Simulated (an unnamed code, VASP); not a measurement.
# Ga8O12 at 2 levels of theory: results, times and hardware

The system is a slab of composition Ga8O12. A relaxation of the atoms at the r²SCAN level (20 atoms, 5×4×1 k mesh) finished in 74 s in the unnamed code, on 4 threads of an Intel Xeon 6975P-C (Granite Rapids).

Starting cell: 20 atoms, edges of 3.046, 5.802 and 24.061 Å, angles of 90°. Relaxation of the atoms, run with the unnamed code. Settings: plane waves to 500 eV with PAW (an earlier set); a 5×4×1 k mesh; no spin polarisation. r²SCAN took 74 s on 4 threads of an Intel Xeon 6975P-C (Granite Rapids). Result: gap 2.97 eV.

Another structure of this composition: 20 atoms, edges of 3.090, 5.887 and 32.294 Å, angles of 90°. Single point with forces and stress, computed with VASP 6.6.1. Settings: plane waves to 520 eV with PAW (Ga_d, O); a 12×6×1 k mesh; no spin polarisation; PBE. Result: gap 1.99 eV, largest force 0.030 eV/Å.

The r²SCAN run was launched with `dft run input.yaml --threads 4 --pin off --max-ram 12288MiB --backend cpu --events-out ev --progress --plain --runs-dir out`.

Each time is the wall time of a single run on a shared host, where other jobs can slow it. The unnamed code was a development build of December 2026, and later builds may differ in speed. Gaps lie between the cell's highest filled and lowest empty level on the k mesh. Results belong to these settings; their convergence is not shown here.
